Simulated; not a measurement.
How long does r²SCAN take for GaH2SO?

GaH2SO (SMILES [SH2+][O][Ga]) has 5 atoms, and is taken here with a charge of +1 and with spin multiplicity 1. A run at the r²SCAN-D4/def2-SVP level (74 basis functions) needed 1.4 s, on 1 thread of an Intel Xeon Platinum 8375C (Ice Lake). Every run below took under ten seconds.

Neighbour distances: Ga–O 2.00 Å, S–O 1.56 Å, S–H 1.38 Å. Single points, computed with an electronic-structure code. Hardware for each run: 1 thread of an Intel Xeon Platinum 8375C (Ice Lake).

Method     Basis                    Energy (hartree)  HOMO–LUMO gap (eV)  Wall time  Notes
r²SCAN-D4  def2-SVP (74 functions)  −2398.68929       5.71                1.4 s      no search from other starts
HF         STO-3G (34 functions)    −2368.75117       –                   1.2 s

No cost ratio is given, since the runs differ in settings.

The r²SCAN-D4/def2-SVP run was launched with:
    dft run input.yaml --threads 1 --pin off --max-ram 2610MiB --events-out events.jsonl --progress --plain --runs-dir runs

Times are wall-clock times, each measured once on a shared host, where other jobs can slow it. The program was a development build of December 2026, and later builds may differ in speed. Unless noted, its times include a search for a lower state from other starts. The results hold for the settings shown, and need not be converged.
